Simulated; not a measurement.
SrPb26Se27: results and run times by method

The system is a supercell of composition SrPb26Se27. A run at the r²SCAN level (54 atoms, 2×2×2 k mesh) needed 3.4 min, on 4 threads of an Arm Neoverse V1. Every run below took under five minutes.

Starting cell: 54 atoms, edges of 12.985 Å, angles of 60°, 28.67 Å³ per atom. Relaxation of the atoms, computed with an electronic-structure code. Further output: populations and field gradients. Settings: plane waves to 420 eV with PAW; a 2×2×2 k mesh; no spin polarisation. PBE took 3.6 min on 4 threads of an Arm Neoverse V1. Result: gap 0.43 eV.

Cell: 54 atoms, edges of 12.985 Å, angles of 60°, 28.67 Å³ per atom. Its atoms' positions may differ from those above. Single point with forces, stress, populations, fields on a grid and field gradients, run with an electronic-structure code. Settings: plane waves to 500 eV with PAW; a 2×2×2 k mesh; no spin polarisation. r²SCAN took 3.4 min on 4 threads of an Arm Neoverse V1. Result: gap 0.71 eV, pressure 1.6 GPa, largest force 0.013 eV/Å.

The r²SCAN run was launched with:
    dft run input.yaml --threads 4 --pin off --max-ram 10240MiB --backend cpu --events-out ev --progress --plain --runs-dir out

Times are wall-clock times, each measured once on a host shared with other jobs, which makes it rough. The program was a development build of December 2026, and later builds may differ in speed. Gaps lie between the cell's highest filled and lowest empty level on the k mesh. The results hold for the settings shown, and need not be converged.
